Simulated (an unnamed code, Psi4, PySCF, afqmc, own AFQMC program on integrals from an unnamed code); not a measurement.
# SiBr at 17 levels of theory: results, times and hardware

SiBr (SMILES [Si]Br) has 2 atoms, and is taken here as neutral and with spin multiplicity 2. A run at the AFQMC/HF/def2-TZVP level (85 basis functions) finished in afqmc, on one NVIDIA H100 GPU and 2 threads of an AMD EPYC 7R13 (Zen 3), building on an earlier run.

Neighbour distances: Si–Br 2.34 Å. Single points, computed with the unnamed code. Settings: STO-3G (27 functions); unrestricted. Each run used 1 thread of an Arm Neoverse V1.

| Method | Energy (hartree) | Correlation energy (hartree) | Wall time | Notes |
| --- | --- | --- | --- | --- |
| BLYP | −2831.91627 | – | 2.4 s |  |
| PBE | −2831.47001 | – | 2.5 s |  |
| r²SCAN | −2832.13713 | – | 8.1 s |  |
| HF | −2830.23398 | – | 0.28 s |  |
| B3LYP | −2832.06051 | – | 2.0 s |  |
| HSE06 | −2831.73164 | – | 3.6 s |  |
| PBE0 | −2831.73709 | – | 2.0 s |  |
| B2PLYP | −2831.61534 | – | 2.1 s | 14 frozen orbitals |
| MP2 | −2830.25662 | −0.02264 | 0.34 s | 14 frozen orbitals |
| RPA@PBE | −2830.30069 | −0.08410 | 3.3 s | 14 frozen orbitals |
| CCSD(T) | −2830.26832 | −0.03434 | 0.60 s | 14 frozen orbitals |
| CCSDT | −2830.26862 | −0.03464 | 1.4 s | 14 frozen orbitals |
| CCSDT(Q) | −2830.26873 | −0.03475 | 4.2 s | 14 frozen orbitals |
| full CI | −2830.26870 | – | 0.77 s | 14 frozen orbitals |

No ratio to PBE is drawn for the higher levels, because of different settings or searches for a lower state. CCSDT(Q) lies 0.41 millihartree below CCSD(T).

Another geometry was used too. Neighbour distances: Si–Br 2.24 Å. Single point, run with afqmc (an in-house AFQMC program). Settings: def2-TZVP (85 functions); unrestricted; 11 correlated electrons; integrals made beforehand. AFQMC/HF (phaseless, with the HF trial state; statistical error 0.94 millihartree) on one NVIDIA H100 GPU and 2 threads of an AMD EPYC 7R13 (Zen 3). Result: energy −2861.61839 hartree.

Neighbour distances: Si–Br 2.34 Å. Single points, computed with PySCF 2.14.0. Settings: def2-TZVPPD (105 functions); unrestricted.

| Method | Energy (hartree) | Correlation energy (hartree) | Dipole (D) | Hardware | Notes |
| --- | --- | --- | --- | --- | --- |
| PBE | −2863.09224 | – | 1.17 | 1 thread, Arm Neoverse V2 |  |
| r²SCAN | −2863.57866 | – | 1.24 | 1 thread, Arm Neoverse V2 |  |
| PBE0 | −2863.20367 | – | 1.43 | 1 thread, Arm Neoverse V2 |  |
| B2PLYP | −2863.12179 | – | – | 1 thread, Arm Neoverse V1 | 14 frozen orbitals |
| MP2 | −2861.69025 | −0.34738 | – | 1 thread, Arm Neoverse V2 | 14 frozen orbitals |
| CCSD(T) | −2861.72500 | −0.38212 | – | 1 thread, Arm Neoverse V2 | 14 frozen orbitals |

MP2 gives 91 % of the correlation energy of CCSD(T).

The geometry is the same as just above. Single points, computed with Psi4 1.11. Settings: unrestricted.

| Method | Basis | Energy (hartree) | Correlation energy (hartree) | Dipole (D) | Hardware | Notes |
| --- | --- | --- | --- | --- | --- | --- |
| PBE | pcseg-2 (77 functions) | −2863.14881 | – | 1.23 | 1 thread, Intel Xeon 6975P-C (Granite Rapids) | also forces |
| BMK | def2-TZVPP (90 functions) | −2908.51223 | – | 1.58 | 1 thread, Intel Xeon Platinum 8488C (Sapphire Rapids) | ZORA; density fitting; also forces |
| PWPB95 | aug-pcseg-1 (63 functions) | −2863.16750 | – | – | 1 thread, Intel Xeon 6975P-C (Granite Rapids) | 14 frozen orbitals; density fitting; density fitting for correlation |
| MP2 | 6-311G* (70 functions) | −2911.16159 | −0.70239 | – | 1 thread, Intel Xeon Platinum 8488C (Sapphire Rapids) | no frozen orbitals; ZORA; fitted SCF |

No ratio to PBE/pcseg-2 is drawn for BMK/def2-TZVPP, PWPB95/aug-pcseg-1 or MP2/6-311G*, since the runs differ in hardware or settings.

The AFQMC/HF/def2-TZVP run was launched with `afqmc ham --method phaseless --trial hf --walkers 3700 --populations 20 --least-time 40 --time-step 0.005 --steps-per-block 20 --equilibration-blocks 112 --max-blocks 4000 --target-error 0.001 --factor-cut 1e-05 --start spin_pure --seed 8614 --taylor-order 6`.

Times are wall-clock times, each measured once on a shared host, where other jobs can slow it. The unnamed code was a development build of December 2026, and later builds may differ in speed. Unless noted, its times include a search for a lower state from other starts. Results belong to these settings; their convergence is not shown here.
